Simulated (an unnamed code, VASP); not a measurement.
# Timings for Mo19Al: r²SCAN

The system is a slab of composition Mo19Al. A relaxation of the atoms at the r²SCAN+rVV10 level (20 atoms, 8×8×1 k mesh) needed 5.0 min in the unnamed code, on 4 threads of an AMD EPYC 9R45 (Zen 5).

Starting cell: 20 atoms, edges of 5.445, 5.445 and 20.891 Å, angles of 90°, 90° and 109.5°. Relaxation of the atoms, computed with the unnamed code. Further output: fields on a grid. Settings: plane waves to 500 eV with PAW (an earlier set); an 8×8×1 k mesh; no spin polarisation. r²SCAN+rVV10 took 5.0 min on 4 threads of an AMD EPYC 9R45 (Zen 5). Result: no gap.

Another structure of this composition: 20 atoms, edges of 5.474, 5.474 and 20.939 Å, angles of 90°, 90° and 109.5°. Single point with forces and stress, computed with VASP 6.6.1. Settings: plane waves to 400 eV with PAW (Al, Mo_sv); an 8×8×1 k mesh; no spin polarisation; PBE-D3(BJ) with 1 MPI rank on an AMD EPYC (Zen 5). Result: no gap, largest force 0.155 eV/Å.

The r²SCAN+rVV10 run was launched with `dft run input.yaml --threads 4 --pin off --max-ram 10240MiB --backend cpu --events-out ev --progress --plain --runs-dir out`.

Times are wall-clock times, each measured once on a shared host, where other jobs can slow it. The times of the unnamed code are those of a development build of December 2026. Results belong to these settings; their convergence is not shown here.
